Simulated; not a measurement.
# In3Ga5P8: results and run times by method

The system is a periodic cell of composition In3Ga5P8. A run at the HSE06+SOC level (128 atoms, 1×1×1 k mesh) took 24 min, on one NVIDIA GB200 GPU and 8 threads of an Arm Neoverse V2.

Cell: 128 atoms, space group P1, edges of 15.847 Å, angles of 60°, 21.98 Å³ per atom. Single point with forces, populations and analysis of states, run with an electronic-structure code. Settings: plane waves to 420 eV with PAW; a 1×1×1 k mesh; noncollinear spin. HSE06+SOC took 24 min on one NVIDIA GB200 GPU and 8 threads of an Arm Neoverse V2. Result: gap 2.06 eV, largest force 0.167 eV/Å.

Starting cell: 128 atoms, space group P1, edges of 15.855 Å, angles of 60°, 22.02 Å³ per atom. Relaxation of the atoms and part of the cell, computed with an electronic-structure code. Further output: populations. Settings: plane waves to 420 eV with PAW; a 1×1×1 shifted k mesh; no spin polarisation. PBEsol took 8.2 s on one NVIDIA GB200 GPU and 8 threads of an Arm Neoverse V2. Result: relaxed volume 21.98 Å³/atom, gap 1.55 eV.

The HSE06+SOC run was launched with `dft run in.yaml --threads 8 --pin off --max-ram 118750MiB --runs-dir r --events-out ev --progress --plain --backend cuda --devices 0, --max-vram 170GiB`.

Each time is the wall time of a single run on a shared host, where other jobs can slow it. Other jobs may have used the GPU too. The times of the program are those of a development build of December 2026. With spin, its times can include a search for a lower state. Gaps are read on the k mesh, which can miss the band edges. The results hold for the settings shown, and need not be converged.
